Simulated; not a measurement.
C3FZn: results and run times by method

C3FZn has 5 atoms, and is taken here with a charge of −1 and with spin multiplicity 1. A run at the r²SCAN-D4/def2-SVPD level (117 basis functions) took 2.0 s, on 2 threads of an Arm Neoverse V2.

Neighbour distances: Zn–C 2.12 to 2.15 Å, C–F 1.53 Å, C–C 1.28 to 1.40 Å. Single points, run with an electronic-structure code. Each one ran with 2 threads of an Arm Neoverse V2.

Method     Basis                      Energy (hartree)  Wall time  Notes
r²SCAN-D4  def2-SVPD (117 functions)  −1992.85427       2.0 s      no search from other starts
HF         STO-3G (38 functions)      −1967.05643       1.1 s

No cost ratio is given, since the runs differ in settings.

The r²SCAN-D4/def2-SVPD run was launched with:
    dft run input.yaml --threads 2 --pin off --max-ram 4350MiB --events-out events.jsonl --progress --plain --runs-dir runs

Each time is the wall time of a single run on a shared host, where other jobs can slow it. The program was a development build of December 2026, and later builds may differ in speed. Unless noted, its times include a search for a lower state from other starts. Results belong to these settings; their convergence is not shown here.
